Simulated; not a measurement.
# Timings for CH3BrOZn: r²SCAN and ωB97X

CH3BrOZn has 7 atoms, and is taken here with a charge of −1 and with spin multiplicity 2. A run at the ωB97X/def2-SVP level (106 basis functions) needed 7.0 s, on 4 threads of an Arm Neoverse V2.

Neighbour distances include: C–Br 1.96 Å, Zn–O 1.77 Å, Zn–C 1.93 Å, O–H 0.96 Å. Single points, run with an electronic-structure code. Each one ran with 4 threads of an Arm Neoverse V2.

| Method | Basis | Energy (hartree) | Wall time | Notes |
| --- | --- | --- | --- | --- |
| r²SCAN | def2-mTZVPP (127 functions) | −4468.62428 | 16 s | unrestricted |
| ωB97X | def2-SVP (106 functions) | −4468.02685 | 7.0 s | restricted open-shell; no search from other starts; also forces |

No ratio is drawn from the two times, since the runs differ in settings.

The ωB97X/def2-SVP run was launched with `dft run in.yaml --threads 4 --pin off --events-out ev --progress --plain --max-ram 10444MiB`.

Each time is the wall time of a single run on a host shared with other jobs, which makes it rough. The program was a development build of December 2026, and later builds may differ in speed. Unless noted, its times include a search for a lower state from other starts. The results hold for the settings shown, and need not be converged.
